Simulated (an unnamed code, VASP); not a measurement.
# Timings for CaC2: PBE, G₀W₀@PBE and more

The system is a crystal of composition CaC2. A run at the G₀W₀@PBE level (3 atoms, 4×4×4 k mesh) took 16 s in the unnamed code, on 2 threads of an AMD EPYC 9R45 (Zen 5).

Cell: 3 atoms, space group R-3m, edges of 4.517 Å, angles of 50.6°, 16.91 Å³ per atom. Single points, computed with the unnamed code. Settings: no spin polarisation.

| Method | Basis | k mesh | Gap (eV) | Pressure (GPa) | Largest force (eV/Å) | Wall time | Hardware | Notes |
| --- | --- | --- | --- | --- | --- | --- | --- | --- |
| PBE | PAW, 420 eV | 8×8×8 | 2.69 | 1.3 | 0.625 | 3.5 s | 2 threads, Arm Neoverse N1 | also forces, stress and bands on a path |
| r²SCAN | PAW, 500 eV | 6×6×6 | 3.10 | 0.0 | 0.001 | 5.7 s | 1 thread, Arm Neoverse V1 | also forces, stress and fields on a grid |
| HSE06 | PAW, 420 eV | 4×4×4 | 4.06 | −0.2 | 0.337 | 9.6 s | 4 threads, Arm Neoverse N1 | also forces and stress |
| HSE06 | PAW, 420 eV | 6×6×6 | 4.07 | −0.2 | 0.333 | 2.3 min | 2 threads, Arm Neoverse N1 | also forces, stress and bands on a path |
| PBE0 | PAW, 420 eV | 6×6×6 | 4.82 | −0.3 | 0.366 | 2.3 min | 2 threads, Arm Neoverse N1 | also forces, stress and bands on a path |
| G₀W₀@HSE06 | PAW, 420 eV | 4×4×4 | 5.37 | – | – | 43 s | 2 threads, AMD EPYC 9R45 (Zen 5) | 190 empty bands; screening to 140 eV; contour deformation |
| G₀W₀@LDA | PAW, 420 eV | 4×4×4 | 4.65 | – | – | 15 s | 2 threads, AMD EPYC 9R45 (Zen 5) | 190 empty bands; screening to 140 eV; contour deformation |
| G₀W₀@PBE | PAW, 420 eV | 4×4×4 | 4.72 | – | – | 16 s | 2 threads, AMD EPYC 9R45 (Zen 5) | 190 empty bands; screening to 140 eV; contour deformation |

No ratio to PBE is drawn for the higher levels, since the runs differ in hardware or settings. The 5.37 eV of G₀W₀@HSE06 is a quasiparticle gap; its starting point has 4.06 eV.

Starting cell: 3 atoms, space group R-3m, edges of 4.547 Å, angles of 50.6°, 17.26 Å³ per atom. Relaxations of cell and atoms, run with VASP 6.6.1. Settings: plane waves to 600 eV with PAW (C, Ca_sv); no spin polarisation.

| Method | k mesh | Relaxed volume (Å³/atom) | Gap (eV) | Hardware |
| --- | --- | --- | --- | --- |
| PBEsol | 9×9×9 | 16.48 | 2.62 | 1 MPI rank, Intel Xeon |
| r²SCAN | 6×6×6 | 17.03 | 3.11 | 1 MPI rank, Intel Xeon Platinum 8488C (Sapphire Rapids) |

Starting cell: 3 atoms, space group R-3m, edges of 4.517 Å, angles of 50.6°, 16.91 Å³ per atom. Relaxation of cell and atoms, run with the unnamed code. Further output: fields on a grid. Settings: plane waves to 420 eV with PAW; a 6×6×6 k mesh; no spin polarisation. HSE06 took 3.0 min on 2 threads of an Arm Neoverse N1. Result: relaxed volume 16.96 Å³/atom, gap 4.08 eV.

The G₀W₀@PBE run was launched with `dft run input.yaml --threads 2 --pin off --max-ram 3686MiB --backend cpu --events-out ev --progress --plain --runs-dir out`.

Times are wall-clock times, each measured once on a shared host, where other jobs can slow it. The unnamed code was a development build of December 2026, and later builds may differ in speed. Gaps are read on the k mesh, which can miss the band edges. Results belong to these settings; their convergence is not shown here.
